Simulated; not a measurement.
# What HF and r²SCAN cost for C5H6O3

C5H6O3 (SMILES CC1OCC(=O)C1=O) has 14 atoms, and is taken here as neutral and with spin multiplicity 1. A run at the r²SCAN-D4/def2-SVP level (142 basis functions) finished in 2.1 s, on 4 threads of an Arm Neoverse V1. Every run below took under ten seconds.

Neighbour distances: C–O 1.20 to 1.42 Å, C–C 1.51 to 1.54 Å, C–H 1.09 to 1.10 Å. Single points, computed with an electronic-structure code. Each one ran with 4 threads of an Arm Neoverse V1.
- r²SCAN-D4 (def2-SVP, 142 functions; no search from other starts): 2.1 s; energy −419.23692 hartree
- HF (STO-3G, 46 functions): 0.22 s; energy −412.02009 hartree

No cost ratio is given, since the runs differ in settings.

The r²SCAN-D4/def2-SVP run was launched with `dft run input.yaml --threads 4 --pin off --max-ram 7830MiB --events-out events.jsonl --progress --plain --runs-dir runs`.

Each time is the wall time of a single run on a shared host, where other jobs can slow it. The program was a development build of December 2026, and later builds may differ in speed. Unless noted, its times include a search for a lower state from other starts. Results belong to these settings; their convergence is not shown here.
